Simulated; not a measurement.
# Timings for Mg5: PBE, CCSD(T) and more

Mg5 has 5 atoms, and is taken here with a charge of −1 and with spin multiplicity 4, which need not be its ground state. A run at the CCSD(T)/def2-SVPD level (105 basis functions) took 85 s, on 4 threads of an Arm Neoverse V2, building on an earlier run. Every run below took under five minutes.

Neighbour distances: Mg–Mg 2.92 to 3.36 Å. Single points, computed with an electronic-structure code. Settings: unrestricted; no search from other starts. Each run used 4 threads of an Arm Neoverse V2.

| Method | Basis | Energy (hartree) | Correlation energy (hartree) | Wall time | Notes |
| --- | --- | --- | --- | --- | --- |
| PBE | def2-TZVPD (175 functions) | −999.78551 | – | 6.0 s | started from an earlier run |
| r²SCAN | def2-TZVPD (175 functions) | −1000.25262 | – | 25 s | started from an earlier run |
| HF | STO-3G (45 functions) | −984.55432 | – | 0.25 s |  |
| B3LYP | def2-TZVPD (175 functions) | −1000.47504 | – | 15 s | started from an earlier run |
| PBE0 | def2-TZVPD (175 functions) | −999.86840 | – | 9.5 s | started from an earlier run |
| r²SCANh | def2-TZVPD (175 functions) | −1000.24088 | – | 30 s | started from an earlier run |
| MP2 | def2-TZVPD (175 functions) | −998.97175 | −0.95249 | 6.0 s | 5 frozen orbitals; started from an earlier run |
| RPA@PBE | def2-TZVPD (175 functions) | −999.53505 | −1.56404 | 8.5 s | 5 frozen orbitals; started from an earlier run |
| CCSD(T) | def2-SVPD (105 functions) | −997.90569 | −0.24025 | 85 s | 5 frozen orbitals; started from an earlier run |

No ratio to PBE/def2-TZVPD is drawn for the higher levels, because of different settings or a start from an earlier run. The highest filled level lies above zero in at least one run, where the extra charge is then held only by the finite basis. ⟨S²⟩ of the unrestricted determinant reaches 4.73, against 3.75 for a pure spin state. The T1 diagnostic reaches 0.063, so coupled cluster is less dependable here than usual.

The CCSD(T)/def2-SVPD run was launched with `dft run in.yaml --threads 4 --pin off --events-out ev --progress --plain --max-ram 3916MiB`.

Times are wall-clock times, each measured once on a shared host, where other jobs can slow it. The program was a development build of December 2026, and later builds may differ in speed. Results belong to these settings; their convergence is not shown here.
